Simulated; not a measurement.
# GePNH5 at 3 levels of theory: results, times and hardware

GePNH5 (SMILES [NH3+][Ge-]=[PH2]) has 8 atoms, and is taken here as neutral and with spin multiplicity 2. A run at the CCSD(T)/def2-SVP level (89 basis functions) needed 7.8 s, on 2 threads of an Intel Xeon 6975P-C (Granite Rapids).

Neighbour distances: Ge–P 2.43 Å, Ge–N 2.26 Å, P–H 1.43 Å, N–H 1.02 Å. Single points, run with an electronic-structure code. Settings: unrestricted. Each run used 2 threads of an Intel Xeon 6975P-C (Granite Rapids).
- MP2 (def2-TZVPP, 191 functions; 15 frozen orbitals): 3.6 s; energy −2474.09978 hartree, correlation energy −0.60918 hartree
- CCSD(T) (def2-SVP, 89 functions; 15 frozen orbitals): 7.8 s; energy −2473.60188 hartree, correlation energy −0.56096 hartree

No cost ratio is given, since the runs differ in settings.

Another geometry was used too. Neighbour distances: Ge–P 2.31 Å, Ge–N 2.32 Å, P–H 1.39 Å, N–H 1.01 Å. Single point, computed with an electronic-structure code. Settings: def2-SVP (89 functions); unrestricted; no search from other starts. r²SCAN-D4 took 1.2 s on 2 threads of an Intel Xeon 6975P-C (Granite Rapids). Result: energy −2475.61924 hartree.

The CCSD(T)/def2-SVP run was launched with `dft run input.yaml --threads 2 --pin off --max-ram 4350MiB --events-out events.jsonl --progress --plain --runs-dir runs`.

Each time is the wall time of a single run on a host shared with other jobs, which makes it rough. The program was a development build of December 2026, and later builds may differ in speed. Unless noted, its times include a search for a lower state from other starts. Results belong to these settings; their convergence is not shown here.
